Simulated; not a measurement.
# Hg2O: results and run times by method

Hg2O has 3 atoms, and is taken here as neutral and with spin multiplicity 3, which need not be its ground state. A run at the RPA@PBE/def2-TZVP level (117 basis functions) finished in 2.5 s, on 4 threads of an Arm Neoverse V2, building on an earlier run.

Neighbour distances: Hg–O 2.20 Å. Single points, computed with an electronic-structure code. Settings: def2-TZVP (117 functions); unrestricted; no search from other starts; core potential; started from an earlier run. Each one ran with 4 threads of an Arm Neoverse V2.

| Method | Energy (hartree) | Correlation energy (hartree) | Wall time | Notes |
| --- | --- | --- | --- | --- |
| PBE-D4 | −382.17155 | – | 1.4 s |  |
| r²SCAN-D4 | −382.27052 | – | 3.2 s |  |
| B3LYP-D4 | −382.28444 | – | 1.9 s |  |
| HSE06-D4 | −382.07407 | – | 1.9 s |  |
| ωB97M-V | −381.96323 | – | 8.5 s |  |
| RPA@PBE | −381.28006 | −1.47042 | 2.5 s | 1 frozen orbital |

No ratio to PBE-D4 is drawn for the higher levels, because of a start from an earlier run.

The RPA@PBE run was launched with `dft run in.yaml --threads 4 --pin off --events-out ev --progress --plain --max-ram 3916MiB`.

Each time is the wall time of a single run on a host shared with other jobs, which makes it rough. The times of the program are those of a development build of December 2026. Results belong to these settings; their convergence is not shown here.
